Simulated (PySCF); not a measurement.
Si4H10S: results and run times by method

Si4H10S (SMILES [SiH3]S[SiH]([SiH3])[SiH3]) has 15 atoms, and is taken here as neutral and with spin multiplicity 1. An NMR calculation at the PBE0/pcSseg-1 level (170 basis functions) needed 39 s in PySCF, on 1 thread of an Arm Neoverse N1. Every run below took under five minutes.

Neighbour distances: Si–S 2.15 to 2.17 Å, Si–Si 2.35 Å, Si–H 1.49 to 1.50 Å. NMR calculations, run with PySCF 2.14.0 (with in-house routines). Settings: density fitting. Hardware for each run: 1 thread of an Arm Neoverse N1.

Method    Basis                     Mean H shielding (ppm)  HOMO–LUMO gap (eV)  Wall time  Notes
PBE0      pcSseg-1 (170 functions)  27.17                   6.27                39 s       also field gradients
mPW1PW91  pcSseg-2 (355 functions)  27.17                   6.26                2.3 min

No ratio is drawn from the two times, since the runs differ in settings.

Times are wall-clock times, each measured once on a host shared with other jobs, which makes it rough. The results hold for the settings shown, and need not be converged.
